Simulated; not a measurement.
# What PBE and B3LYP cost for GaAlNH7O

GaAlNH7O has 11 atoms, and is taken here as neutral and with spin multiplicity 1. A geometry optimisation at the B3LYP-D4/def2-SVP level (113 basis functions) needed 32 s, on 4 threads of an Arm Neoverse V1.

Neighbour distances at the start include: Ga–O 1.80 Å, Al–O 1.70 Å, Ga–H 1.56 to 1.57 Å, Al–H 1.58 to 1.59 Å. No bond of normal length joins GaAlH4O and NH3, which come within 2.21 Å. Geometry optimisation, computed with an electronic-structure code. Settings: def2-SVP (113 functions). B3LYP-D4 took 32 s on 4 threads of an Arm Neoverse V1. Result: energy −2301.21650 hartree, dipole 5.21 D.

Neighbour distances at the start include: Ga–O 1.80 Å, Al–O 1.71 Å, Ga–H 1.57 Å, Al–H 1.60 Å. No bond of normal length joins GaAlH4O and NH3, which come within 2.22 Å. Geometry optimisation, computed with an electronic-structure code. Settings: def2-SVP (113 functions). PBE took 34 s on 2 threads of an Arm Neoverse V1. Result: energy −2300.52904 hartree, dipole 5.19 D.

The B3LYP-D4 run was launched with `dft run input.yaml --threads 4 --pin off --max-ram 5120MiB --backend cpu --events-out ev --progress --plain --runs-dir out`.

Each time is the wall time of a single run on a shared host, where other jobs can slow it. The program was a development build of December 2026, and later builds may differ in speed. Unless noted, its times include a search for a lower state from other starts. Results belong to these settings; their convergence is not shown here.
